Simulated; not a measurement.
# How long does B97 take for CH5B2Cl?

CH5B2Cl has 9 atoms, and is taken here with a charge of −1 and with spin multiplicity 2. A run at the B97/x2c-TZVPPall level (205 basis functions) finished in 24 s, on 2 threads of an Arm Neoverse V1.

Neighbour distances include: B–Cl 1.63 Å, B–C 1.61 Å, B–B 1.82 Å, C–H 0.49 to 1.33 Å. No bond of normal length joins CH4B2Cl and H, which come within 1.40 Å. The geometry need not be a minimum. Single point with forces, run with an electronic-structure code. Settings: x2c-TZVPPall (205 functions); unrestricted. B97 took 24 s on 2 threads of an Arm Neoverse V1. Result: energy −551.29074 hartree.

Another geometry was used too. Neighbour distances: B–Cl 2.22 Å, B–C 1.94 Å, B–B 2.07 Å. No bond of normal length joins its 6 pieces, which come within 1.36 Å. The geometry need not be a minimum. Single point with forces, computed with an electronic-structure code. Settings: def2-SVP (85 functions); unrestricted. PBEsol-D4 took 5.5 s on 2 threads of an Arm Neoverse V1. Result: energy −549.13501 hartree.

The B97/x2c-TZVPPall run was launched with `dft run in.yaml --threads 2 --pin off --events-out ev --progress --plain --max-ram 4352MiB`.

Times are wall-clock times, each measured once on a host shared with other jobs, which makes it rough. The program was a development build of December 2026, and later builds may differ in speed. Unless noted, its times include a search for a lower state from other starts. Results belong to these settings; their convergence is not shown here.
